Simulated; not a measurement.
# What BLYP and CCSD(T) cost for C3H10BNSi

C3H10BNSi (SMILES BN([SiH3])CC=C) has 16 atoms, and is taken here as neutral and with spin multiplicity 1. A run at the CCSD(T)/def2-TZVPP level (337 basis functions) finished in 6.2 min, on 4 threads of an AMD EPYC 9R45 (Zen 5). Every run below took under ten minutes.

Neighbour distances include: Si–N 1.76 Å, C–N 1.47 Å, B–N 1.40 Å, C–C 1.32 to 1.49 Å. Single points, computed with an electronic-structure code. Each run used 4 threads of an AMD EPYC 9R45 (Zen 5).

| Method | Basis | Energy (hartree) | Correlation energy (hartree) | HOMO–LUMO gap (eV) | Dipole (D) | Wall time | Notes |
| --- | --- | --- | --- | --- | --- | --- | --- |
| BLYP-D4 | def2-TZVPP (337 functions) | −489.44754 | – | 5.24 | – | 1.5 s |  |
| revPBE-D4 | def2-TZVPP (337 functions) | −489.43587 | – | 5.28 | – | 1.5 s |  |
| B97M-V | def2-TZVPP (337 functions) | −489.45476 | – | 5.75 | – | 5.5 s |  |
| r²SCAN-D4 | def2-TZVPP (337 functions) | −489.37298 | – | 5.72 | 1.57 | 2.9 s | also forces |
| HSE06-D4 | def2-TZVPP (337 functions) | −489.13888 | – | 6.59 | – | 2.4 s |  |
| LC-ωPBE | def2-TZVPP (337 functions) | −489.29521 | – | 12.34 | – | 1.9 s |  |
| PBE0-D4 | def2-TZVPP (337 functions) | −489.15878 | – | 7.37 | – | 2.0 s |  |
| PBE-QIDH | def2-TZVPP (337 functions) | −489.03621 | – | – | – | 4.1 s | 10 frozen orbitals |
| MP2 | def2-QZVPP (655 functions) | −488.61360 | −0.99770 | – | – | 18 s | 10 frozen orbitals |
| RPA@PBE | def2-TZVPP (337 functions) | −489.14274 | −1.61260 | – | – | 4.0 s | 10 frozen orbitals |
| CCSD(T) | def2-TZVPP (337 functions) | −488.63924 | −1.04194 | – | – | 6.2 min | 10 frozen orbitals |

At the same numerical settings on the same kind of machine, PBE-QIDH/def2-TZVPP took about 2.7 times as long as BLYP-D4/def2-TZVPP, RPA@PBE/def2-TZVPP about 2.6 times and CCSD(T)/def2-TZVPP about 250 times. No ratio to BLYP-D4/def2-TZVPP is drawn for r²SCAN-D4/def2-TZVPP or MP2/def2-QZVPP, since the runs differ in settings.

The CCSD(T)/def2-TZVPP run was launched with `dft run in.yaml --threads 4 --pin off --events-out ev --progress --plain --max-ram 11315MiB`.

Times are wall-clock times, each measured once on a shared host, where other jobs can slow it. The times of the program are those of a development build of December 2026. Unless noted, its times include a search for a lower state from other starts. Results belong to these settings; their convergence is not shown here.
